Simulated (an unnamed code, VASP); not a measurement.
# Timings for B4Bi3Sb: PBE, HSE06 and more

The system is a crystal of composition B4Bi3Sb. A run at the HSE06 level (8 atoms, 4×4×4 k mesh) took 53 s in the unnamed code, on one NVIDIA H100 GPU and 2 threads of an AMD EPYC 7R13 (Zen 3).

Cell: 8 atoms, space group I-42m, edges of 6.647 Å, angles of 131.8°, 131.8° and 70.5°, 19.99 Å³ per atom. Single points with forces, stress and bands on a path, computed with the unnamed code. Settings: no spin polarisation.

| Method | Basis | k mesh | Gap (eV) | Pressure (GPa) | Largest force (eV/Å) | Wall time | Hardware | Notes |
| --- | --- | --- | --- | --- | --- | --- | --- | --- |
| PBE | PAW, 420 eV | 6×6×6 | 0.56 | 1.3 | 0.002 | 18 s | 2 threads, AMD EPYC 7R13 (Zen 3) | also fields on a grid |
| r²SCAN | PAW, 500 eV | 6×6×6 | 0.68 | 0.0 | 0.003 | 17 s | 2 threads, AMD EPYC 7R13 (Zen 3) |  |
| HSE06 | PAW, 420 eV | 4×4×4 | 1.10 | −1.7 | 0.055 | 53 s | 1 × NVIDIA H100 + 2 threads, AMD EPYC 7R13 (Zen 3) | also fields on a grid |
| PBE0 | PAW, 420 eV | 4×4×4 | 1.71 | −1.9 | 0.062 | 57 s | 1 × NVIDIA H100 + 2 threads, AMD EPYC 7R13 (Zen 3) |  |

No ratio to PBE is drawn for r²SCAN, HSE06 or PBE0, since the runs differ in hardware or settings.

Starting cell: 8 atoms, space group I-42m, edges of 6.683 Å, angles of 131.8°, 131.8° and 70.5°, 20.31 Å³ per atom. Relaxation of cell and atoms, run with VASP 6.6.1. Settings: plane waves to 550 eV with PAW (B, Bi_d, Sb); a 6×6×6 k mesh; no spin polarisation; r²SCAN with 1 MPI rank on an AMD EPYC (Zen 5). Result: relaxed volume 19.99 Å³/atom, gap 0.68 eV.

r²SCAN includes a first relaxation with PBE.

Each step of the r²SCAN (VASP) run was launched with `mpirun -np 1 vasp_std > vasp.out`.

Times are wall-clock times, each measured once on a host shared with other jobs, which makes it rough. Other jobs may have used the GPU too. The times of the unnamed code are those of a development build of December 2026. Gaps are read on the k mesh, which can miss the band edges. The results hold for the settings shown, and need not be converged.
